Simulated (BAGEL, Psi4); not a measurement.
The cost of calculations on CH5BS

CH5BS (SMILES B[S+]C) has 8 atoms, and is taken here with a charge of +1 and with spin multiplicity 4, which need not be its ground state. A run at the CCSD/aug-cc-pVDZ level (118 basis functions) took 4.3 min in Psi4, on 1 thread of an Intel Xeon 6975P-C (Granite Rapids). Every run below took under five minutes.

Neighbour distances: C–S 1.80 Å, B–S 1.78 Å, C–H 1.09 Å, B–H 1.17 Å. Single point, computed with Psi4 1.11. Settings: aug-cc-pVDZ (118 functions); unrestricted. CCSD (7 frozen orbitals) took 4.3 min on 1 thread of an Intel Xeon 6975P-C (Granite Rapids). Result: energy −462.88224 hartree, correlation energy −0.39182 hartree.

The T1 diagnostic reaches 0.065, so coupled cluster is less dependable here than usual.

The geometry is the same as above. Single point, run with BAGEL 1.2.2. Settings: aug-cc-pVDZ (118 functions); restricted open-shell; density fitting with qzvpp-jkfit. HF took 3.9 s on 1 thread of an Intel Xeon 6975P-C (Granite Rapids). Result: energy −462.47034 hartree.

The CCSD run was launched with:
    python run_ase.py

Each time is the wall time of a single run on a shared host, where other jobs can slow it. The results hold for the settings shown, and need not be converged.
